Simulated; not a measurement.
# C2H6O2Si: results and run times by method

C2H6O2Si has 11 atoms, and is taken here as neutral and with spin multiplicity 3, which need not be its ground state. A run at the PBE0-D4/def2-TZVP level (197 basis functions) needed 3.9 s, on 4 threads of an Arm Neoverse V1. Every run below took under ten seconds.

Neighbour distances: Si–O 1.69 Å, C–O 1.41 Å, C–H 1.11 to 1.12 Å. Single points, run with an electronic-structure code. Settings: def2-TZVP (197 functions); unrestricted; no search from other starts. Each one ran with 4 threads of an Arm Neoverse V1.

| Method | Energy (hartree) | Wall time | Notes |
| --- | --- | --- | --- |
| PBE-D4 | −519.38291 | 2.8 s | started from an earlier run |
| r²SCAN-D4 | −519.64712 | 6.5 s | started from an earlier run |
| PBE0-D4 | −519.41542 | 3.9 s |  |

No ratio to PBE-D4 is drawn for r²SCAN-D4 or PBE0-D4, because of different settings or a start from an earlier run.

The PBE0-D4 run was launched with `dft run in.yaml --threads 4 --pin off --events-out ev --progress --plain --max-ram 3916MiB`.

Each time is the wall time of a single run on a shared host, where other jobs can slow it. The program was a development build of December 2026, and later builds may differ in speed. The results hold for the settings shown, and need not be converged.
